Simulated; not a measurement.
CH5LiNSi: results and run times by method

CH5LiNSi has 9 atoms, and is taken here with a charge of +1 and with spin multiplicity 1. A run at the CCSD(T)/def2-TZVPP level (193 basis functions) took 51 s, on 2 threads of an Arm Neoverse V2. Every run below took under a minute.

Neighbour distances include: Si–N 1.88 Å, Li–Si 2.54 Å, C–N 1.27 Å, Si–H 1.50 Å. Single points, computed with an electronic-structure code. Settings: def2-TZVPP (193 functions). Each run used 2 threads of an Arm Neoverse V2.

Method     Energy (hartree)  Correlation energy (hartree)  HOMO–LUMO gap (eV)  Wall time  Notes
PBE-D4     −392.40323        –                             –                   2.5 s
r²SCAN-D4  −392.60689        –                             –                   5.5 s
B3LYP-D4   −392.73787        –                             –                   3.5 s
PBE0-D4    −392.44243        –                             4.47                3.2 s
ωB97M-V    −392.61859        –                             –                   11 s
CCSD(T)    −392.04003        −0.58215                      –                   51 s       7 frozen orbitals

With matching settings and hardware, r²SCAN-D4 took about 2.2 times as long as PBE-D4, ωB97M-V about 4.2 times and CCSD(T) about 20 times.

The CCSD(T) run was launched with:
    dft run in.yaml --threads 2 --pin off --events-out ev --progress --plain --max-ram 4352MiB

Times are wall-clock times, each measured once on a shared host, where other jobs can slow it. The program was a development build of December 2026, and later builds may differ in speed. Unless noted, its times include a search for a lower state from other starts. Results belong to these settings; their convergence is not shown here.
